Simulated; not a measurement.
# Timings for Ta2Si: PBE, PBE0 and more

Ta2Si has 3 atoms, and is taken here with a charge of −1 and with spin multiplicity 2. A run at the PBE0-D4/def2-TZVPD level (129 basis functions) needed 25 s, on 4 threads of an Arm Neoverse V1. Every run below took under a minute.

Neighbour distances: Ta–Ta 2.30 Å, Ta–Si 2.45 Å. Single points, run with an electronic-structure code. Settings: def2-TZVPD (129 functions); unrestricted; core potential. Hardware for each run: 4 threads of an Arm Neoverse V1.

| Method | Energy (hartree) | Wall time | Notes |
| --- | --- | --- | --- |
| PBE-D4 | −403.35749 | 3.9 s | no search from other starts; started from an earlier run |
| r²SCAN-D4 | −403.43290 | 45 s | no search from other starts; started from an earlier run |
| PBE0-D4 | −403.25552 | 25 s |  |

No ratio to PBE-D4 is drawn for r²SCAN-D4 or PBE0-D4, because of different settings or a start from an earlier run. The highest filled level lies above zero in at least one run, where the extra charge is then held only by the finite basis. ⟨S²⟩ of the unrestricted determinant reaches 1.05, against 0.75 for a pure spin state.

The PBE0-D4 run was launched with `dft run in.yaml --threads 4 --pin off --events-out ev --progress --plain --max-ram 3916MiB`.

Each time is the wall time of a single run on a host shared with other jobs, which makes it rough. The program was a development build of December 2026, and later builds may differ in speed. Unless noted, its times include a search for a lower state from other starts. The results hold for the settings shown, and need not be converged.
